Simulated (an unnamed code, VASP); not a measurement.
# Mg2OsH6: PBEsol and r²SCAN

The system is a crystal of composition Mg2OsH6. A relaxation of cell and atoms at the r²SCAN+rVV10 level (9 atoms, 8×8×8 k mesh) took 2.0 min in the unnamed code, on 4 threads of an Intel Xeon Platinum 8488C (Sapphire Rapids).

Starting cell: 9 atoms, space group Amm2, edges of 2.978, 10.312 and 10.312 Å, angles of 18.1°, 90° and 90°, 10.91 Å³ per atom. Relaxation of cell and atoms, run with the unnamed code. Settings: plane waves to 500 eV with PAW; an 8×8×8 k mesh; no spin polarisation. r²SCAN+rVV10 took 2.0 min on 4 threads of an Intel Xeon Platinum 8488C (Sapphire Rapids). Result: relaxed volume 11.03 Å³/atom, no gap.

The cell is the same as at the start above. Single point with forces and stress, run with VASP 6.6.1. Settings: plane waves to 600 eV with PAW (H, Mg, Os); an 8×8×8 k mesh; no spin polarisation; PBEsol. Result: no gap, pressure 0.2 GPa, largest force 0.098 eV/Å.

The r²SCAN+rVV10 run was launched with `dft run input.yaml --threads 4 --pin off --max-ram 4608MiB --backend cpu --events-out ev --progress --plain --runs-dir out`.

Each time is the wall time of a single run on a host shared with other jobs, which makes it rough. The times of the unnamed code are those of a development build of December 2026. The results hold for the settings shown, and need not be converged.
